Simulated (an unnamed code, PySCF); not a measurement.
CH6Si: results and run times by method

CH6Si has 8 atoms, and is taken here with a charge of −1 and with spin multiplicity 2.

Neighbour distances: Si–C 1.95 Å, Si–H 1.54 to 1.64 Å, C–H 1.10 to 1.11 Å. Single points, run with the unnamed code. Settings: def2-TZVP (104 functions); unrestricted. Each run used 1 thread of an AMD EPYC 9R45 (Zen 5).

Method   Energy (hartree)  Correlation energy (hartree)  Wall time  Notes
PBE      −330.94934        –                             0.92 s
SVWN5    −329.58809        –                             0.52 s
r²SCAN   −331.11126        –                             1.7 s
HF       −330.22589        –                             0.36 s
B3LYP    −331.19749        –                             1.1 s
PBE0-D4  −330.99246        –                             1.2 s
ωB97M-V  −331.09634        –                             4.2 s
MP2      −330.54288        −0.31698                      0.50 s     6 frozen orbitals
CCSD(T)  −330.59956        −0.37366                      6.3 s      6 frozen orbitals

No ratio to PBE is drawn for the higher levels, because of different settings or searches for a lower state. MP2 gives 85 % of the correlation energy of CCSD(T).

Another geometry was used too. Neighbour distances: Si–C 1.88 Å, Si–H 1.50 Å, C–H 1.10 Å. Single points, computed with PySCF 2.14.0 (with in-house routines). Settings: ma-def2-TZVP (112 functions); unrestricted.

Method       Energy (hartree)  Correlation energy (hartree)  Notes
TPSS-D3(BJ)  −331.25062        –                             density fitting
HF           −330.27516        –                             density fitting
B97-2        −331.20203        –                             density fitting
MP2          −330.58320        −0.30807                      6 frozen orbitals
CCSD(T)      −330.63780        −0.36267                      6 frozen orbitals

The highest filled level lies above zero in at least one run, where the extra charge is then held only by the finite basis. MP2 gives 85 % of the correlation energy of CCSD(T). The T1 diagnostic reaches 0.046, so coupled cluster is less dependable here than usual.

The CCSD(T)/def2-TZVP run was launched with:
    dft run molecule.yaml --threads 1 --pin off --max-ram 3480MiB --events-out events.jsonl --progress --plain --runs-dir runs

Times are wall-clock times, each measured once on a shared host, where other jobs can slow it. The times of the unnamed code are those of a development build of December 2026. Unless noted, its times include a search for a lower state from other starts. Results belong to these settings; their convergence is not shown here.
